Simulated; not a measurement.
# CH5BrGe at 3 levels of theory: results, times and hardware

CH5BrGe has 8 atoms, and is taken here with a charge of +1 and with spin multiplicity 2. A run at the PBE0-D4/def2-TZVP level (157 basis functions) finished in 6.5 s, on 4 threads of an Arm Neoverse V2, building on an earlier run. Every run below took under ten seconds.

Neighbour distances: Ge–Br 2.32 Å, Ge–C 1.94 Å, Ge–H 1.54 Å, C–H 1.10 Å. Single points, run with an electronic-structure code. Settings: def2-TZVP (157 functions); unrestricted; no search from other starts; started from an earlier run. Hardware for each run: 4 threads of an Arm Neoverse V2.
- PBE-D4: 3.8 s; energy −4691.20501 hartree
- r²SCAN-D4: 9.5 s; energy −4691.91175 hartree
- PBE0-D4: 6.5 s; energy −4691.35071 hartree

No ratio to PBE-D4 is drawn for r²SCAN-D4 or PBE0-D4, because of a start from an earlier run.

The PBE0-D4 run was launched with `dft run in.yaml --threads 4 --pin off --events-out ev --progress --plain --max-ram 3916MiB`.

Times are wall-clock times, each measured once on a host shared with other jobs, which makes it rough. The program was a development build of December 2026, and later builds may differ in speed. Results belong to these settings; their convergence is not shown here.
